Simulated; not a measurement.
What PBE and PBE0 cost for SiNH2Cl3

SiNH2Cl3 has 7 atoms, and is taken here with a charge of +1 and with spin multiplicity 2. A run at the PBE0-D4/def2-TZVP level (191 basis functions) needed 16 s, on 4 threads of an Intel Xeon at 2.5 GHz, building on an earlier run. Every run below took under a minute.

Neighbour distances: Si–Cl 2.06 to 2.08 Å, Si–N 1.71 Å, N–H 1.02 Å. Single points, computed with an electronic-structure code. Settings: def2-TZVP (191 functions); unrestricted; no search from other starts; started from an earlier run. Each run used 4 threads of an Intel Xeon at 2.5 GHz.

Method     Energy (hartree)  Wall time
PBE-D4     −1725.18713       8.0 s
r²SCAN-D4  −1725.80831       15 s
PBE0-D4    −1725.31047       16 s

No ratio to PBE-D4 is drawn for r²SCAN-D4 or PBE0-D4, because of a start from an earlier run.

The PBE0-D4 run was launched with:
    dft run in.yaml --threads 4 --pin off --events-out ev --progress --plain --max-ram 3916MiB

Times are wall-clock times, each measured once on a host shared with other jobs, which makes it rough. The times of the program are those of a development build of December 2026. Results belong to these settings; their convergence is not shown here.
